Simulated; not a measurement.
# The cost of calculations on C12H8O2S

C12H8O2S (SMILES O=S1(=O)c2ccccc2-c2ccccc21) has 23 atoms, and is taken here as neutral and with spin multiplicity 1. A run at the RPA@PBE/def2-SVP level (254 basis functions) finished in 17 s, on 4 threads of an Arm Neoverse V2, building on an earlier run. Every run below took under a minute.

Neighbour distances: S–O 1.48 Å, C–S 1.81 Å, C–C 1.39 to 1.48 Å, C–H 1.10 Å. Single points, computed with an electronic-structure code. Settings: no search from other starts. Each run used 4 threads of an Arm Neoverse V2.

| Method | Basis | Energy (hartree) | Correlation energy (hartree) | HOMO–LUMO gap (eV) | Dipole (D) | Wall time | Notes |
| --- | --- | --- | --- | --- | --- | --- | --- |
| PBE-D4 | def2-SVP (254 functions) | −1009.24097 | – | 3.42 | – | 6.0 s | started from an earlier run |
| r²SCAN-D4 | def2-TZVP (519 functions) | −1010.61533 | – | 3.63 | 5.18 | 34 s | started from an earlier run; also forces |
| HF | 6-31G (155 functions) | −1005.79439 | – | 10.33 | – | 3.0 s |  |
| B3LYP-D4 | 6-31G (155 functions) | −1010.37547 | – | 4.88 | – | 6.0 s |  |
| PBE0-D4 | def2-SVP (254 functions) | −1009.29186 | – | 5.11 | – | 12 s | started from an earlier run |
| MP2 | def2-SVP (254 functions) | −1007.70459 | −2.06066 | – | – | 12 s | 19 frozen orbitals; started from an earlier run |
| RPA@PBE | def2-SVP (254 functions) | −1008.65442 | −3.13929 | – | – | 17 s | 19 frozen orbitals; started from an earlier run |

On like hardware and at like settings, B3LYP-D4/6-31G took about 2.0 times as long as HF/6-31G. No ratio to HF/6-31G is drawn for PBE0-D4/def2-SVP, MP2/def2-SVP or RPA@PBE/def2-SVP, since the runs differ in settings.

The RPA@PBE/def2-SVP run was launched with `dft run in.yaml --threads 4 --pin off --events-out ev --progress --plain --max-ram 6963MiB`.

Times are wall-clock times, each measured once on a host shared with other jobs, which makes it rough. The program was a development build of December 2026, and later builds may differ in speed. The results hold for the settings shown, and need not be converged.
